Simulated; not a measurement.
# The cost of calculations on Na32PF31

The system is a supercell of composition Na32PF31 with a charge of −1 per cell. A run at the HSE06 level (64 atoms, 1×1×1 shifted k mesh) needed 29 s, on one NVIDIA H100 GPU and 4 threads of an AMD EPYC 7R13 (Zen 3).

Cell: 64 atoms, edges of 9.260 Å, angles of 90°, 12.41 Å³ per atom. Single point with forces, populations and analysis of states, computed with an electronic-structure code. Settings: plane waves to 420 eV with PAW; a 1×1×1 shifted k mesh; spin-polarised; symmetry off. HSE06 took 29 s on one NVIDIA H100 GPU and 4 threads of an AMD EPYC 7R13 (Zen 3). Result: gap 1.79 eV, largest force 0.047 eV/Å, net moment 1.00 μB.

Starting cell: 64 atoms, edges of 9.260 Å, angles of 90°, 12.41 Å³ per atom. Its atoms' positions may differ from those above. Relaxation of the atoms, run with an electronic-structure code. Further output: populations. Settings: plane waves to 420 eV with PAW; a 1×1×1 shifted k mesh; spin-polarised; symmetry off. PBEsol took 10 s on one NVIDIA H100 GPU and 4 threads of an AMD EPYC 7R13 (Zen 3). Result: gap 0.39 eV, net moment 1.00 μB.

The HSE06 run was launched with `dft run in.yaml --threads 4 --pin off --max-ram 42750MiB --runs-dir r --events-out ev --progress --plain --backend cuda --devices 0, --max-vram 37GiB`.

Times are wall-clock times, each measured once on a host shared with other jobs, which makes it rough. Other jobs may have used the GPU too. The times of the program are those of a development build of December 2026. With spin, its times can include a search for a lower state. Gaps lie between the cell's highest filled and lowest empty level on the k mesh. The results hold for the settings shown, and need not be converged.
